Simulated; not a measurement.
# C2H16N4O4SiTi at 10 levels of theory: results, times and hardware

C2H16N4O4SiTi has 28 atoms, and is taken here as neutral and with spin multiplicity 1. A run at the CCSD(T)/def2-SVP level (249 basis functions) finished in 13 s, on one NVIDIA H100 GPU and 4 threads of an AMD EPYC 7R13 (Zen 3). Every run below took under a minute.

Neighbour distances include: Ti–O 2.36 Å, Ti–N 1.86 to 2.06 Å, Si–O 1.64 to 1.67 Å, C–N 1.45 Å. The geometry comes from a search for a transition state. Single points, computed with an electronic-structure code. Each one ran with one NVIDIA H100 GPU and 4 threads of an AMD EPYC 7R13 (Zen 3).

| Method | Basis | Energy (hartree) | Dipole (D) | Wall time | Notes |
| --- | --- | --- | --- | --- | --- |
| LDA | def2-TZVPP | −1737.46489 | 3.56 | 3.2 s | also forces |
| PBE-D4 | def2-TZVPP | −1744.31006 | 3.47 | 3.4 s | also forces |
| B97M-V | def2-TZVPP | −1744.92481 | 3.37 | 5.9 s | also forces |
| r²SCAN-D4 | def2-TZVPP | −1744.99178 | 3.49 | 3.9 s | also forces |
| B3LYP-D4 | def2-TZVPP | −1745.43038 | 3.51 | 4.4 s | also forces |
| PBE0-D4 | def2-TZVPP | −1744.35638 | 3.50 | 4.0 s | also forces |
| ωB97M-V | def2-TZVPP | −1745.03405 | 3.46 | 7.0 s | also forces |
| PBE-QIDH | def2-TZVPP | −1744.06207 | – | 5.5 s |  |
| MP2 | def2-TZVPP | −1743.00237 | – | 2.8 s |  |
| CCSD(T) | def2-SVP (249 functions) | −1741.57205 | – | 13 s |  |

No ratio to PBE-D4/def2-TZVPP is drawn for the higher levels, because of different settings or a GPU on a shared host.

Each time is the wall time of a single run on a host shared with other jobs, which makes it rough. Other jobs may have used the GPU too. The program was a development build of December 2026, and later builds may differ in speed. Unless noted, its times include a search for a lower state from other starts. The results hold for the settings shown, and need not be converged.
